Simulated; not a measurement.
How long does CCSD(T) take for CH8Si3?

CH8Si3 (SMILES [SiH2]=C([SiH3])[SiH3]) has 12 atoms, and is taken here as neutral and with spin multiplicity 1. A run at the CCSD(T)/def2-SVP level (108 basis functions) took 6.3 s, on 2 threads of an Arm Neoverse V2. Every run below took under ten seconds.

Neighbour distances: Si–C 1.71 to 1.86 Å, Si–H 1.49 to 1.50 Å. Single points, computed with an electronic-structure code. Each one ran with 2 threads of an Arm Neoverse V2.

Method   Basis                       Energy (hartree)  Correlation energy (hartree)  Wall time  Notes
MP2      def2-TZVPP (269 functions)  −909.86728        −0.54400                      6.9 s      16 frozen orbitals
CCSD(T)  def2-SVP (108 functions)    −909.49401        −0.52290                      6.3 s      16 frozen orbitals

No cost ratio is given, since the runs differ in settings.

Another geometry was used too. Neighbour distances: Si–C 1.77 to 1.88 Å, Si–H 1.46 to 1.47 Å. Single point, computed with an electronic-structure code. Settings: def2-SVP (108 functions); no search from other starts. r²SCAN-D4 took 2.0 s on 2 threads of an Arm Neoverse V2. Result: energy −910.92891 hartree.

The CCSD(T)/def2-SVP run was launched with:
    dft run input.yaml --threads 2 --pin off --max-ram 4350MiB --events-out events.jsonl --progress --plain --runs-dir runs

Each time is the wall time of a single run on a shared host, where other jobs can slow it. The program was a development build of December 2026, and later builds may differ in speed. Unless noted, its times include a search for a lower state from other starts. The results hold for the settings shown, and need not be converged.
